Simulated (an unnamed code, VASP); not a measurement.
# What PBE and HSE06 cost for Al4SbP3

The system is a crystal of composition Al4SbP3. A run at the HSE06 level (8 atoms, 6×6×2 k mesh) finished in 2.5 min in the unnamed code, on 4 threads of an Arm Neoverse V2.

Cell: 8 atoms, space group P3m1, edges of 3.983, 3.983 and 13.143 Å, angles of 90°, 90° and 120°, 22.57 Å³ per atom. Single points with forces, stress and bands on a path, computed with the unnamed code. Settings: no spin polarisation. Each run used 4 threads of an Arm Neoverse V2.
- PBE (plane waves to 420 eV with PAW; 12×12×2 mesh; also fields on a grid): 13 s; gap 0.37 eV, pressure 1.2 GPa, largest force 0.092 eV/Å
- r²SCAN (plane waves to 500 eV with PAW; 12×12×2 mesh; also fields on a grid): 15 s; gap 0.62 eV, pressure 0.0 GPa, largest force 0.010 eV/Å
- HSE06 (plane waves to 420 eV with PAW; 6×6×2 mesh): 2.5 min; gap 0.93 eV, pressure −0.2 GPa, largest force 0.019 eV/Å
- PBE0 (plane waves to 420 eV with PAW; 6×6×2 mesh): 2.5 min; gap 1.58 eV, pressure −0.3 GPa, largest force 0.022 eV/Å

No ratio to PBE is drawn for r²SCAN, HSE06 or PBE0, since the runs differ in settings.

Starting cell: 8 atoms, space group P3m1, edges of 4.004, 4.004 and 13.217 Å, angles of 90°, 90° and 120°, 22.94 Å³ per atom. Relaxation of cell and atoms, computed with VASP 6.6.1. Settings: plane waves to 550 eV with PAW (Al, P, Sb); a 6×6×2 k mesh; no spin polarisation; r²SCAN. Result: relaxed volume 22.53 Å³/atom, gap 0.57 eV.

r²SCAN includes a first relaxation with PBE.

The HSE06 run was launched with `dft run input.yaml --threads 4 --pin off --max-ram 6451MiB --backend cpu --events-out ev --progress --plain --runs-dir out`.

Times are wall-clock times, each measured once on a host shared with other jobs, which makes it rough. The unnamed code was a development build of December 2026, and later builds may differ in speed. Gaps are read on the k mesh, which can miss the band edges. The results hold for the settings shown, and need not be converged.
